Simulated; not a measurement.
# How long does HSE06 take for Sr31TaO32?

The system is a supercell of composition Sr31TaO32 with a charge of +1 per cell. A run at the HSE06 level (64 atoms, 1×1×1 shifted k mesh) took 26 s, on one NVIDIA GB200 GPU and 8 threads of an Arm Neoverse V2. Every run below took under a minute.

Cell: 64 atoms, edges of 10.245 Å, angles of 90°, 16.80 Å³ per atom. Single point with forces, populations and analysis of states, run with an electronic-structure code. Settings: plane waves to 420 eV with PAW; a 1×1×1 shifted k mesh; no spin polarisation; symmetry off. HSE06 took 26 s on one NVIDIA GB200 GPU and 8 threads of an Arm Neoverse V2. Result: gap 0.29 eV, largest force 0.285 eV/Å.

At one k point in this cell, the results of HSE06 may be off.

Starting cell: 64 atoms, edges of 10.245 Å, angles of 90°, 16.80 Å³ per atom. Its atoms' positions may differ from those above. Relaxation of the atoms, computed with an electronic-structure code. Further output: populations. Settings: plane waves to 420 eV with PAW; a 1×1×1 shifted k mesh; no spin polarisation; symmetry off. PBEsol took 7.1 s on one NVIDIA GB200 GPU and 8 threads of an Arm Neoverse V2. Result: no gap.

The HSE06 run was launched with `dft run in.yaml --threads 8 --pin off --max-ram 118750MiB --runs-dir r --events-out ev --progress --plain --backend cuda --devices 0, --max-vram 170GiB`.

Each time is the wall time of a single run on a shared host, where other jobs can slow it. Other jobs may have used the GPU too. The program was a development build of December 2026, and later builds may differ in speed. Gaps lie between the cell's highest filled and lowest empty level on the k mesh. The 1×1×1 mesh is coarse, and a denser one would cost more. The results hold for the settings shown, and need not be converged.
